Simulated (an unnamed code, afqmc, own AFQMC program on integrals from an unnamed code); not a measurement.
# AlBH: results and run times by method

AlBH has 3 atoms, and is taken here as neutral and with spin multiplicity 2. A run at the CCSDTQ/cc-pVDZ level (37 basis functions) needed 22 s in the unnamed code, on one NVIDIA H100 GPU and 1 thread of an AMD EPYC 7R13 (Zen 3).

Neighbour distances: Al–B 2.12 Å, B–H 1.20 Å. The geometry need not be a minimum. Single points, computed with the unnamed code.

| Method | Basis | Energy (hartree) | Correlation energy (hartree) | Wall time | Hardware | Notes |
| --- | --- | --- | --- | --- | --- | --- |
| BLYP | cc-pVTZ (78 functions) | −267.74129 | – | 16 s | 1 thread, Arm Neoverse V1 | unrestricted |
| PBE | cc-pVTZ (78 functions) | −267.56422 | – | 16 s | 1 thread, Arm Neoverse V1 | unrestricted |
| B97M-V | cc-pVTZ (78 functions) | −267.69672 | – | 79 s | 1 thread, Arm Neoverse V1 | unrestricted |
| r²SCAN | cc-pVTZ (78 functions) | −267.69950 | – | 68 s | 1 thread, Arm Neoverse V1 | unrestricted |
| HF | cc-pVTZ (78 functions) | −267.08292 | – | 7.5 s | 1 thread, Arm Neoverse V1 | unrestricted |
| B3LYP | cc-pVTZ (78 functions) | −267.77449 | – | 18 s | 1 thread, Arm Neoverse V1 | unrestricted |
| PBE0 | cc-pVTZ (78 functions) | −267.59343 | – | 23 s | 1 thread, Arm Neoverse V1 | unrestricted |
| ωB97M-V | cc-pVTZ (78 functions) | −267.71604 | – | 30 s | 1 thread, Arm Neoverse V1 | unrestricted |
| B2PLYP | cc-pVTZ (78 functions) | −267.60111 | – | 29 s | 1 thread, Arm Neoverse V1 | 6 frozen orbitals; unrestricted |
| MP2 | 6-31++G** (48 functions) | −267.16087 | −0.10730 | 0.45 s | 1 thread, Arm Neoverse N1 | no frozen orbitals; unrestricted; no search from other starts |
| RPA@PBE | cc-pVTZ (78 functions) | −267.34420 | −0.28183 | 18 s | 1 thread, Arm Neoverse V1 | 6 frozen orbitals; unrestricted |
| MRCISD+Q(5,8) | 6-31G (24 functions) | −267.11901 | – | 15 s | 1 thread, Arm Neoverse V1 | frozen core; restricted open-shell |
| CCSD(T) | cc-pVTZ (78 functions) | −267.23949 | −0.16491 | 25 s | 1 thread, Arm Neoverse V1 | 6 frozen orbitals; restricted open-shell |
| CCSDT(Q) | STO-3G (15 functions) | −263.84029 | −0.07120 | 4.0 s | 1 thread, Intel Xeon 6975P-C (Granite Rapids) | 6 frozen orbitals; unrestricted; also forces |
| CCSDTQ | cc-pVDZ (37 functions) | −267.20709 | −0.14455 | 22 s | 1 × NVIDIA H100 + 1 thread, AMD EPYC 7R13 (Zen 3) | 6 frozen orbitals; restricted open-shell |
| full CI | 6-31G (24 functions) | −267.11915 | – | 31 s | 1 thread, Arm Neoverse V1 | 6 frozen orbitals; restricted open-shell |

No ratio to PBE/cc-pVTZ is drawn for the higher levels, because of different hardware or settings or searches for a lower state. ⟨S²⟩ of the unrestricted determinant reaches 1.35, against 0.75 for a pure spin state.

The geometry is the same as above. Single points, computed with afqmc (an in-house AFQMC program). Settings: unrestricted; 7 correlated electrons; integrals made beforehand.

| Method | Basis | Energy (hartree) | Hardware | Notes |
| --- | --- | --- | --- | --- |
| AFQMC/HF | 6-31G (24 functions) | −267.11825 | 1 thread, Arm Neoverse V1 | phaseless, with the HF trial state; statistical error 0.89 millihartree |
| AFQMC/HF | cc-pVDZ (37 functions) | −267.20552 | 1 × NVIDIA H100 + 2 threads, AMD EPYC 7R13 (Zen 3) | phaseless, with the HF trial state; statistical error 0.74 millihartree |

The CCSDTQ/cc-pVDZ run was launched with `dft run in.yaml --threads 1 --pin off --events-out ev --progress --plain --max-ram 24576MiB --backend cuda --devices 0, --max-vram 18GiB`.

Times are wall-clock times, each measured once on a host shared with other jobs, which makes it rough. Other jobs may have used the GPU too. The times of the unnamed code are those of a development build of December 2026. Unless noted, its times include a search for a lower state from other starts. Results belong to these settings; their convergence is not shown here.
